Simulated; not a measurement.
# Timings for CH6CuPSe: PBE, PBE0 and more

CH6CuPSe has 10 atoms, and is taken here with a charge of +1 and with spin multiplicity 2. A run at the PBE0-D4/def2-TZVP level (197 basis functions) took 12 s, on 4 threads of an Intel Xeon Platinum 8259CL (Cascade Lake), building on an earlier run. Every run below took under a minute.

Neighbour distances include: Cu–Se 2.24 Å, Cu–P 2.16 Å, C–Se 1.98 Å, P–H 1.42 Å. Single points, computed with an electronic-structure code. Settings: def2-TZVP (197 functions); unrestricted; no search from other starts; started from an earlier run. Each one ran with 4 threads of an Intel Xeon Platinum 8259CL (Cascade Lake).

| Method | Energy (hartree) | Wall time |
| --- | --- | --- |
| PBE-D4 | −4424.14308 | 4.9 s |
| r²SCAN-D4 | −4424.88433 | 11 s |
| PBE0-D4 | −4424.25058 | 12 s |

No ratio to PBE-D4 is drawn for r²SCAN-D4 or PBE0-D4, because of a start from an earlier run.

The PBE0-D4 run was launched with `dft run in.yaml --threads 4 --pin off --events-out ev --progress --plain --max-ram 3916MiB`.

Each time is the wall time of a single run on a shared host, where other jobs can slow it. The program was a development build of December 2026, and later builds may differ in speed. Results belong to these settings; their convergence is not shown here.
